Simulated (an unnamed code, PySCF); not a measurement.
# C7H7P: results and run times by method

C7H7P (SMILES C=Cc1ccpcc1) has 15 atoms, and is taken here as neutral and with spin multiplicity 1. A run at the CCSD(T)/def2-SVP level (151 basis functions) took 35 s in the unnamed code, on 4 threads of an Arm Neoverse V1.

Neighbour distances: C–P 1.74 to 1.75 Å, C–C 1.34 to 1.47 Å, C–H 1.09 to 1.10 Å. Single points, computed with the unnamed code. Each one ran with 4 threads of an Arm Neoverse V1.
- PBE0 (def2-SVPD, 220 functions; also forces): 6.9 s; energy −611.53265 hartree, HOMO–LUMO gap 4.65 eV, dipole 1.67 D
- MP2 (def2-TZVPP, 357 functions; 12 frozen orbitals): 13 s; energy −611.21420 hartree, correlation energy −1.25604 hartree
- CCSD(T) (def2-SVP, 151 functions; 12 frozen orbitals): 35 s; energy −610.68437 hartree, correlation energy −1.13705 hartree

No ratio to PBE0/def2-SVPD is drawn for MP2/def2-TZVPP or CCSD(T)/def2-SVP, since the runs differ in settings.

Another geometry was used too. Neighbour distances: C–P 1.74 Å, C–C 1.33 to 1.46 Å, C–H 1.08 Å. NMR calculations, run with PySCF 2.14.0 (with in-house routines). Settings: density fitting. Each run used 1 thread of an Arm Neoverse V1.
- OLYP (aug-cc-pVDZ, 251 functions): mean C shielding 62.2 ppm, mean H shielding 24.12 ppm, HOMO–LUMO gap 3.09 eV
- PBE0 (pcSseg-1, 178 functions; also field gradients and a triplet excitation): mean C shielding 42.3 ppm, mean H shielding 23.98 ppm, HOMO–LUMO gap 4.70 eV

Neighbour distances: C–P 1.74 Å, C–C 1.33 to 1.46 Å, C–H 1.08 Å. Single point, computed with the unnamed code. Settings: def2-SVP (151 functions); no search from other starts. r²SCAN-D4 took 2.4 s on 4 threads of an Arm Neoverse V1. Result: energy −611.78789 hartree.

The CCSD(T)/def2-SVP run was launched with `dft run input.yaml --threads 4 --pin off --max-ram 7830MiB --events-out events.jsonl --progress --plain --runs-dir runs`.

Each time is the wall time of a single run on a shared host, where other jobs can slow it. The unnamed code was a development build of December 2026, and later builds may differ in speed. Unless noted, its times include a search for a lower state from other starts. The results hold for the settings shown, and need not be converged.
